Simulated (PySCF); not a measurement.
# The cost of calculations on NbHF4

NbHF4 has 6 atoms, and is taken here as neutral and with spin multiplicity 1. A run at the CCSD(T)/def2-TZVP level (170 basis functions) needed 13 min in PySCF, on 2 threads of an Intel Xeon Platinum 8259CL (Cascade Lake).

Neighbour distances: Nb–F 1.83 to 1.86 Å, Nb–H 1.73 Å. Single points, computed with PySCF 2.14.0. Settings: density fitting; core potential.

| Method | Basis | Energy (hartree) | Correlation energy (hartree) | HOMO–LUMO gap (eV) | Dipole (D) | Wall time | Hardware | Notes |
| --- | --- | --- | --- | --- | --- | --- | --- | --- |
| PBE-D4 | def2-TZVPP (194 functions) | −457.04853 | – | 4.46 | 0.37 | 18 s | 2 threads, AMD EPYC 7R43 (Zen 3) |  |
| SVWN5 | def2-TZVPP (194 functions) | −454.77002 | – | 4.31 | 0.26 | 13 s | 2 threads, AMD EPYC 7R43 (Zen 3) |  |
| r²SCAN-D4 | def2-TZVPP (194 functions) | −457.26817 | – | 4.93 | 0.35 | 32 s | 2 threads, AMD EPYC 7R43 (Zen 3) |  |
| B3LYP-D4 | def2-TZVPP (194 functions) | −457.41397 | – | 6.40 | 0.23 | 11 s | 2 threads, AMD EPYC 7R43 (Zen 3) |  |
| PBE0-D4 | def2-TZVPP (194 functions) | −456.98943 | – | 6.87 | 0.20 | 11 s | 2 threads, AMD EPYC 7R43 (Zen 3) |  |
| ωB97M-V | def2-TZVPP (194 functions) | −457.19391 | – | 11.51 | 0.23 | 66 s | 2 threads, AMD EPYC 7R43 (Zen 3) |  |
| PBE-QIDH | def2-TZVPP (194 functions) | −456.87436 | – | – | – | 17 s | 2 threads, AMD EPYC 7R43 (Zen 3) | 4 frozen orbitals |
| MP2 | def2-TZVPP (194 functions) | −456.57821 | −1.46741 | – | – | 5.4 s | 2 threads, AMD EPYC 7R43 (Zen 3) | 4 frozen orbitals |
| CCSD(T) | def2-SVP (92 functions) | −455.67760 | −1.10199 | – | – | 2.6 min | 2 threads, AMD EPYC 7R43 (Zen 3) | 4 frozen orbitals |
| CCSD(T) | def2-TZVP (170 functions) | −456.53931 | −1.44226 | – | – | 13 min | 2 threads, Intel Xeon Platinum 8259CL (Cascade Lake) | 4 frozen orbitals |

With matching settings and hardware, ωB97M-V/def2-TZVPP took about 3.7 times as long as PBE-D4/def2-TZVPP, PBE-QIDH/def2-TZVPP about as long and MP2/def2-TZVPP about 0.30 times. A ratio under one can come from fewer iterations or a quieter host. No ratio to PBE-D4/def2-TZVPP is drawn for CCSD(T)/def2-SVP or CCSD(T)/def2-TZVP, since the runs differ in hardware or settings.

The CCSD(T)/def2-TZVP run was launched with `python input.py`.

Each time is the wall time of a single run on a host shared with other jobs, which makes it rough. The results hold for the settings shown, and need not be converged.
